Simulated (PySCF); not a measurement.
# C7H4FO2: results and run times by method

C7H4FO2 (SMILES O=C([O-])c1ccccc1F) has 14 atoms, and is taken here with a charge of −1 and with spin multiplicity 1. An NMR calculation at the PBE0/pcSseg-1 level (190 basis functions) took 82 s in PySCF, on 1 thread of an Intel Xeon at 2.5 GHz. Every run below took under five minutes.

Neighbour distances: C–F 1.35 Å, C–O 1.23 to 1.24 Å, C–C 1.38 to 1.59 Å, C–H 1.08 Å. NMR calculations, run with PySCF 2.14.0 (with in-house routines). Settings: density fitting.

| Method | Basis | Mean C shielding (ppm) | Mean H shielding (ppm) | HOMO–LUMO gap (eV) | Wall time | Hardware | Notes |
| --- | --- | --- | --- | --- | --- | --- | --- |
| HCTH407 | 6-311G** (204 functions) | 54.0 | 24.94 | 2.32 | 33 s | 1 thread, Intel Xeon 6975P-C (Granite Rapids) |  |
| CAM-B3LYP | 6-31G (98 functions) | 65.9 | 26.00 | 7.31 | 11 s | 1 thread, Intel Xeon 6975P-C (Granite Rapids) |  |
| PBE0 | pcSseg-1 (190 functions) | 45.4 | 24.43 | 4.77 | 82 s | 1 thread, Intel Xeon at 2.5 GHz | also field gradients and a triplet excitation |

No ratio to HCTH407/6-311G** is drawn for CAM-B3LYP/6-31G or PBE0/pcSseg-1, since the runs differ in hardware or settings.

Times are wall-clock times, each measured once on a host shared with other jobs, which makes it rough. Results belong to these settings; their convergence is not shown here.
